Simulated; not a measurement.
# How long does r²SCAN take for AlSiNH4F?

AlSiNH4F has 8 atoms, and is taken here as neutral and with spin multiplicity 2. A run at the r²SCAN-D4/def2-SVP level (84 basis functions) needed 3.6 s, on 2 threads of an AMD EPYC 7R43 (Zen 3). Every run below took under ten seconds.

Neighbour distances include: Al–Si 2.58 Å, Si–F 1.63 Å, Si–N 1.72 Å, Al–N 1.83 Å. Single points, computed with an electronic-structure code. Settings: unrestricted. Each one ran with 2 threads of an AMD EPYC 7R43 (Zen 3).

| Method | Basis | Energy (hartree) | Wall time | Notes |
| --- | --- | --- | --- | --- |
| r²SCAN-D4 | def2-SVP (84 functions) | −688.53726 | 3.6 s | no search from other starts |
| HF | STO-3G (32 functions) | −678.68648 | 0.43 s |  |

No ratio is drawn from the two times, since the runs differ in settings.

The r²SCAN-D4/def2-SVP run was launched with `dft run input.yaml --threads 2 --pin off --max-ram 4350MiB --events-out events.jsonl --progress --plain --runs-dir runs`.

Each time is the wall time of a single run on a host shared with other jobs, which makes it rough. The program was a development build of December 2026, and later builds may differ in speed. Unless noted, its times include a search for a lower state from other starts. The results hold for the settings shown, and need not be converged.
